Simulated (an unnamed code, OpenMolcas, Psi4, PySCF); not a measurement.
# How long does CCSD(T) take for C2H2O?

C2H2O (SMILES C1=CO1) has 5 atoms, and is taken here as neutral and with spin multiplicity 3, which need not be its ground state. A run at the CCSD(T)/aug-cc-pVDZ level (87 basis functions) needed 44 s in the unnamed code, on 1 thread of an Arm Neoverse V1.

Neighbour distances: C–O 1.48 Å, C–C 1.26 Å, C–H 1.07 Å. Single points, run with the unnamed code. Settings: unrestricted. Each one ran with 1 thread of an Arm Neoverse V1.

| Method | Basis | Energy (hartree) | Correlation energy (hartree) | Wall time | Notes |
| --- | --- | --- | --- | --- | --- |
| BLYP | aug-cc-pVDZ (87 functions) | −152.36359 | – | 9.6 s |  |
| SVWN5 | aug-cc-pVDZ (87 functions) | −151.14034 | – | 3.9 s |  |
| r²SCAN | aug-cc-pVDZ (87 functions) | −152.32174 | – | 11 s |  |
| HF | aug-cc-pVDZ (87 functions) | −151.53278 | – | 2.3 s |  |
| B3LYP | aug-cc-pVDZ (87 functions) | −152.39999 | – | 8.1 s |  |
| HSE06 | aug-cc-pVDZ (87 functions) | −152.22021 | – | 8.7 s |  |
| ωB97M-V | aug-cc-pVDZ (87 functions) | −152.33973 | – | 56 s |  |
| PBE-QIDH | aug-cc-pVDZ (87 functions) | −152.16502 | – | 9.0 s | 3 frozen orbitals |
| MP2 | aug-cc-pVDZ (87 functions) | −151.97066 | −0.43787 | 2.6 s | 3 frozen orbitals |
| RPA@PBE | aug-cc-pVDZ (87 functions) | −152.19381 | −0.68891 | 12 s | 3 frozen orbitals |
| CCSD(T) | aug-cc-pVDZ (87 functions) | −152.00722 | −0.47444 | 44 s | 3 frozen orbitals |
| CCSDT | STO-3G (17 functions) | −149.71846 | −0.17963 | 1.3 s | 3 frozen orbitals |
| CCSDT(Q) | STO-3G (17 functions) | −149.71906 | −0.18022 | 1.8 s | 3 frozen orbitals |
| CCSDTQ | STO-3G (17 functions) | −149.71914 | −0.18030 | 81 s | 3 frozen orbitals |
| full CI | STO-3G (17 functions) | −149.71920 | – | 70 s | 3 frozen orbitals |

No ratio to BLYP/aug-cc-pVDZ is drawn for the higher levels, because of different settings or searches for a lower state. MP2/aug-cc-pVDZ gives 92 % of the correlation energy of CCSD(T)/aug-cc-pVDZ.

The geometry is the same as above. Single points, computed with Psi4 1.11. Settings: aug-cc-pVDZ (87 functions); unrestricted. Hardware for each run: 1 thread of an Intel Xeon at 2.5 GHz (Skylake/Cascade Lake).

| Method | Energy (hartree) | Correlation energy (hartree) | Dipole (D) | Notes |
| --- | --- | --- | --- | --- |
| PBE | −152.22835 | – | 1.23 | also forces |
| M06-L | −152.37730 | – | 1.31 | also forces |
| HF | −151.53278 | – | 2.03 | also forces |
| B3LYP | −152.39999 | – | 1.42 | also forces |
| DSD-PBEP86 | −152.09835 | – | – | 3 frozen orbitals; density fitting for correlation |
| MP2 | −151.97066 | −0.43787 | – | 3 frozen orbitals |
| MP3 | −151.97846 | −0.44567 | – | 3 frozen orbitals |
| CCSD(T) | −152.00722 | −0.47444 | – | 3 frozen orbitals |

MP2 gives 92 % of the correlation energy of CCSD(T).

The geometry is the same as above. Single points, run with PySCF 2.14.0. Settings: unrestricted.

| Method | Basis | Energy (hartree) | Correlation energy (hartree) | Dipole (D) | Hardware | Notes |
| --- | --- | --- | --- | --- | --- | --- |
| PBE | aug-cc-pVDZ (87 functions) | −152.22835 | – | 1.23 | 1 thread, Arm Neoverse V2 |  |
| r²SCAN | aug-cc-pVDZ (87 functions) | −152.32174 | – | 1.40 | 1 thread, Arm Neoverse V2 |  |
| B3LYP | aug-cc-pVDZ (87 functions) | −152.39999 | – | 1.42 | 1 thread, Arm Neoverse V2 |  |
| B2PLYP | aug-cc-pVDZ (87 functions) | −152.25497 | – | – | 1 thread, Arm Neoverse V2 | 3 frozen orbitals |
| MP2 | def2-SVP (52 functions) | −151.81492 | −0.42509 | – | 1 thread, Arm Neoverse N1 |  |
| CCSD(T) | aug-cc-pVDZ (87 functions) | −152.00722 | −0.47444 | – | 1 thread, Arm Neoverse V2 | 3 frozen orbitals |

The geometry is the same as above. Single points, run with OpenMolcas 26.06. Settings: aug-cc-pVDZ (87 functions). Hardware for each run: 1 thread of an Arm Neoverse V1.

| Method | Energy (hartree) | Dipole (D) | Notes |
| --- | --- | --- | --- |
| PBE | −152.22835 | 1.23 | unrestricted |
| r²SCAN | −152.32174 | 1.40 | unrestricted |
| HF | −151.53278 | 2.03 | unrestricted |
| B3LYP | −152.39999 | 1.42 | unrestricted |
| CCSD(T) | −152.00733 | – | 3 frozen orbitals; restricted open-shell |

The CCSD(T)/aug-cc-pVDZ (unnamed code) run was launched with `dft run in.yaml --threads 1 --pin off --max-ram 3480MiB --events-out events.jsonl --progress --plain --runs-dir runs`.

Each time is the wall time of a single run on a shared host, where other jobs can slow it. The unnamed code was a development build of December 2026, and later builds may differ in speed. Unless noted, its times include a search for a lower state from other starts. The results hold for the settings shown, and need not be converged.
